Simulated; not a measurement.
# C2H3AlF at 3 levels of theory: results, times and hardware

C2H3AlF has 7 atoms, and is taken here with a charge of +1 and with spin multiplicity 1. A run at the CCSD(T)/def2-TZVP level (148 basis functions) finished in 64 s, on 1 thread of an AMD EPYC (Zen 3). Every run below took under five minutes.

Neighbour distances include: Al–F 1.65 Å, Al–C 2.26 to 2.40 Å, C–C 1.23 Å, Al–H 1.56 Å. Single points, computed with an electronic-structure code. Each run used 1 thread of an AMD EPYC (Zen 3).

| Method | Basis | Energy (hartree) | Correlation energy (hartree) | HOMO–LUMO gap (eV) | Wall time | Notes |
| --- | --- | --- | --- | --- | --- | --- |
| PBE0 | def2-TZVPD (184 functions) | −419.76958 | – | 7.94 | 17 s | also forces |
| CCSD(T) | def2-TZVP (148 functions) | −419.32221 | −0.65872 | – | 64 s | 8 frozen orbitals |

No ratio is drawn from the two times, since the runs differ in settings.

Another geometry was used too. Neighbour distances include: Al–F 1.62 Å, Al–C 2.29 to 2.38 Å, C–C 1.22 Å, Al–H 1.49 Å. Single point, run with an electronic-structure code. Settings: def2-SVP (75 functions); no search from other starts. r²SCAN-D4 took 3.6 s on 1 thread of an AMD EPYC (Zen 3). Result: energy −419.65566 hartree.

The CCSD(T)/def2-TZVP run was launched with `dft run input.yaml --threads 1 --pin off --max-ram 2610MiB --events-out events.jsonl --progress --plain --runs-dir runs`.

Each time is the wall time of a single run on a shared host, where other jobs can slow it. The times of the program are those of a development build of December 2026. Unless noted, its times include a search for a lower state from other starts. Results belong to these settings; their convergence is not shown here.
